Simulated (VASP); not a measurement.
MgTi3 at 2 levels of theory: results, times and hardware

The system is a crystal of composition MgTi3. A run at the r²SCAN level (4 atoms, 6×6×6 k mesh) needed 2.0 min in VASP, with 1 MPI rank on an Intel Xeon Platinum 8488C (Sapphire Rapids). Every run below took under five minutes.

Cell: 4 atoms, space group Pm-3m, edges of 4.159 Å, angles of 90°, 17.99 Å³ per atom. Single points, run with VASP 6.6.1. Settings: plane waves to 520 eV with PAW (Mg, Ti_sv); no spin polarisation.

Method  k mesh  Gap (eV)  Pressure (GPa)  Wall time  Hardware
PBE     7×7×7   –         0.0             36 s       1 MPI rank, Intel Xeon Platinum 8375C (Ice Lake)
r²SCAN  6×6×6   none      0.0             2.0 min    1 MPI rank, Intel Xeon Platinum 8488C (Sapphire Rapids)

No ratio is drawn from the two times, since the runs differ in hardware and settings. The time of r²SCAN includes a first step with PBE, which took 25 s.

Each step of the r²SCAN run was launched with:
    mpirun -np 1 vasp_std > vasp.out

Each time is the wall time of a single run on a host shared with other jobs, which makes it rough. Results belong to these settings; their convergence is not shown here.
